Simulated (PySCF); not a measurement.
C9H18Ge: results and run times by method

C9H18Ge (SMILES CC1CCC[CH]1[GeH]1[CH2]C[CH2]1) has 28 atoms, and is taken here as neutral and with spin multiplicity 1. An NMR calculation at the PBE0/pcSseg-1 level (284 basis functions) needed 3.8 min in PySCF, on 1 thread of an Intel Xeon at 2.7 GHz. Every run below took under five minutes.

Neighbour distances: Ge–C 1.96 to 1.98 Å, C–C 1.52 to 1.55 Å, Ge–H 1.55 Å, C–H 1.10 to 1.11 Å. NMR calculations, run with PySCF 2.14.0 (with in-house routines). Settings: pcSseg-1 (284 functions); density fitting. Each run used 1 thread of an Intel Xeon at 2.7 GHz.

Method  Mean C shielding (ppm)  Mean H shielding (ppm)  HOMO–LUMO gap (eV)  Wall time  Notes
B97-2   154.6                   29.72                   8.06                2.6 min
PBE0    155.6                   29.62                   8.29                3.8 min    also field gradients and fields on a grid

No cost ratio is given, since the runs differ in settings.

Times are wall-clock times, each measured once on a host shared with other jobs, which makes it rough. The results hold for the settings shown, and need not be converged.
